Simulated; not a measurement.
# AgSb: results and run times by method

The system is a crystal of composition AgSb. A relaxation of cell and atoms at the r²SCAN level (4 atoms, 6×6×4 k mesh) took 54 s, on 1 thread of an Arm Neoverse V1.

Starting cell: 4 atoms, space group P6_3/mmc, edges of 4.170, 4.170 and 5.720 Å, angles of 90°, 90° and 120°, 21.53 Å³ per atom. Relaxation of cell and atoms, computed with an electronic-structure code. Settings: plane waves to 500 eV with PAW; a 6×6×4 k mesh; no spin polarisation. r²SCAN took 54 s on 1 thread of an Arm Neoverse V1. Result: relaxed volume 23.80 Å³/atom, no gap.

Starting cell: 4 atoms, space group P6_3/mmc, edges of 4.228, 4.228 and 5.714 Å, angles of 90°, 90° and 120°, 22.11 Å³ per atom. Relaxation of cell and atoms, run with an electronic-structure code. Settings: plane waves to 420 eV with PAW; a 12×12×8 k mesh; no spin polarisation. PBEsol took 1.9 min on 1 thread of an Arm Neoverse V1. Result: relaxed volume 22.97 Å³/atom, no gap.

The r²SCAN run was launched with `dft run input.yaml --threads 1 --pin off --max-ram 2560MiB --backend cpu --events-out ev --progress --plain --runs-dir out`.

Each time is the wall time of a single run on a host shared with other jobs, which makes it rough. The program was a development build of December 2026, and later builds may differ in speed. Results belong to these settings; their convergence is not shown here.
